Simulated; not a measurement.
# How long does r²SCAN take for FeGaO3?

The system is a crystal of composition FeGaO3. A run at the r²SCAN level (10 atoms, 12×12×12 k mesh) needed 11 min, on 4 threads of an Intel Xeon at 2.7 GHz.

Cell: 10 atoms, space group R-3, edges of 5.466 Å, angles of 55.5°, 10.33 Å³ per atom. Single points with forces, stress, bands on a path, DOS, Bader charges, populations and fields on a grid, computed with an electronic-structure code. Settings: a 12×12×12 k mesh; spin-polarised. Hardware for each run: 4 threads of an Intel Xeon at 2.7 GHz.

| Method | Basis | Gap (eV) | Pressure (GPa) | Net moment (μB) | Wall time | Notes |
| --- | --- | --- | --- | --- | --- | --- |
| PBE | PAW, 420 eV | 0.48 | 0.0 | 10.00 | 6.4 min | started from an earlier run |
| r²SCAN | PAW, 500 eV | 1.48 | −7.8 | 10.00 | 11 min |  |

No ratio is drawn from the two times, since the runs differ in settings.

The r²SCAN run was launched with `dft run input.yaml --threads 4 --pin off --max-ram 8192MiB --backend cpu --events-out ev --progress --plain --runs-dir out`.

Each time is the wall time of a single run on a shared host, where other jobs can slow it. The times of the program are those of a development build of December 2026. With spin, its times can include a search for a lower state. Gaps are read on the k mesh, which can miss the band edges. Some runs may not have reached the lowest state. The results hold for the settings shown, and need not be converged.
